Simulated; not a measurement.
# What PBE and CCSD(T) cost for CH3BCl2

CH3BCl2 has 7 atoms, and is taken here as neutral and with spin multiplicity 1. A run at the CCSD(T)/def2-TZVPP level (188 basis functions) needed 50 s, on 2 threads of an Intel Xeon Platinum 8375C (Ice Lake). Every run below took under a minute.

Neighbour distances: B–Cl 1.67 Å, B–C 1.38 Å, Cl–H 1.31 Å, C–H 1.09 Å. No bond of normal length joins CH2BCl and HCl, which come within 2.09 Å. Single points, computed with an electronic-structure code. Each one ran with 2 threads of an Intel Xeon Platinum 8375C (Ice Lake).

| Method | Basis | Energy (hartree) | Correlation energy (hartree) | HOMO–LUMO gap (eV) | Wall time | Notes |
| --- | --- | --- | --- | --- | --- | --- |
| LDA | def2-TZVPP (188 functions) | −981.55836 | – | – | 1.3 s |  |
| PBE-D4 | def2-TZVPP (188 functions) | −984.72982 | – | – | 1.9 s |  |
| B97M-V | def2-TZVPP (188 functions) | −984.97451 | – | – | 6.5 s |  |
| r²SCAN-D4 | def2-TZVPP (188 functions) | −985.09528 | – | – | 3.1 s |  |
| B3LYP-D4 | def2-TZVPP (188 functions) | −985.24485 | – | – | 2.4 s |  |
| PBE0-D4 | def2-TZVPP (188 functions) | −984.81136 | – | 5.47 | 2.3 s |  |
| ωB97M-V | def2-TZVPP (188 functions) | −985.11516 | – | – | 7.0 s |  |
| B2PLYP | def2-TZVPP (188 functions) | −984.87373 | – | – | 4.5 s | 12 frozen orbitals |
| MP2 | def2-QZVPP (344 functions) | −984.06562 | −0.70973 | – | 22 s | 12 frozen orbitals |
| RPA@PBE | def2-TZVPP (188 functions) | −984.37926 | −1.09341 | – | 5.5 s | 12 frozen orbitals |
| CCSD(T) | def2-TZVPP (188 functions) | −984.06148 | −0.73397 | – | 50 s | 12 frozen orbitals |

On like hardware and at like settings, B2PLYP/def2-TZVPP took about 2.4 times as long as PBE-D4/def2-TZVPP, RPA@PBE/def2-TZVPP about 2.9 times and CCSD(T)/def2-TZVPP about 26 times. No ratio to PBE-D4/def2-TZVPP is drawn for MP2/def2-QZVPP, since the runs differ in settings.

The CCSD(T)/def2-TZVPP run was launched with `dft run in.yaml --threads 2 --pin off --events-out ev --progress --plain --max-ram 4352MiB`.

Times are wall-clock times, each measured once on a host shared with other jobs, which makes it rough. The times of the program are those of a development build of December 2026. Unless noted, its times include a search for a lower state from other starts. Results belong to these settings; their convergence is not shown here.
